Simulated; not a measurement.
# How long does CCSD(T) take for CH5FNOSTa?

CH5FNOSTa (SMILES C[O][Ta]([NH2])([F])=[S]) has 11 atoms, and is taken here as neutral and with spin multiplicity 1. A run at the CCSD(T)/def2-TZVPP level (292 basis functions) finished in 6.5 s, on one NVIDIA H100 GPU and 2 threads of an AMD EPYC 7R13 (Zen 3). Every run below took under ten seconds.

Neighbour distances include: Ta–S 2.17 Å, Ta–F 1.88 Å, Ta–O 1.87 Å, Ta–N 1.96 Å. Single points, computed with an electronic-structure code. Settings: core potential. Each one ran with one NVIDIA H100 GPU and 2 threads of an AMD EPYC 7R13 (Zen 3).

| Method | Basis | Energy (hartree) | Correlation energy (hartree) | HOMO–LUMO gap (eV) | Dipole (D) | Wall time | Notes |
| --- | --- | --- | --- | --- | --- | --- | --- |
| BLYP-D4 | def2-TZVPP (292 functions) | −726.47175 | – | 4.10 | – | 1.8 s |  |
| revPBE-D4 | def2-TZVPP (292 functions) | −726.44589 | – | 4.15 | – | 1.6 s |  |
| B97M-V | def2-TZVPP (292 functions) | −726.35509 | – | 4.66 | – | 2.8 s |  |
| r²SCAN-D4 | def2-TZVPP (292 functions) | −726.39803 | – | 4.56 | 4.17 | 2.3 s | also forces |
| HSE06-D4 | def2-TZVPP (292 functions) | −726.06281 | – | 5.34 | – | 2.2 s |  |
| LC-ωPBE | def2-TZVPP (292 functions) | −726.25262 | – | 10.91 | – | 2.2 s |  |
| PBE0-D4 | def2-TZVPP (292 functions) | −726.08386 | – | 6.12 | – | 2.0 s |  |
| B2PLYP | def2-TZVPP (292 functions) | −726.10545 | – | – | – | 2.5 s | 9 frozen orbitals |
| MP2 | def2-QZVPP (529 functions) | −725.43084 | −1.59341 | – | – | 3.7 s | 9 frozen orbitals |
| RPA@PBE | def2-TZVPP (292 functions) | −725.93674 | −2.22081 | – | – | 3.0 s | 9 frozen orbitals |
| CCSD(T) | def2-TZVPP (292 functions) | −725.34342 | −1.53053 | – | – | 6.5 s | 9 frozen orbitals |

No ratio to BLYP-D4/def2-TZVPP is drawn for the higher levels, because of different settings or a GPU on a shared host.

The CCSD(T)/def2-TZVPP run was launched with `dft run in.yaml --threads 2 --pin off --events-out ev --progress --plain --max-ram 22528MiB --backend cuda --devices 0, --max-vram 18GiB`.

Each time is the wall time of a single run on a shared host, where other jobs can slow it. Other jobs may have used the GPU too. The program was a development build of December 2026, and later builds may differ in speed. Unless noted, its times include a search for a lower state from other starts. Results belong to these settings; their convergence is not shown here.
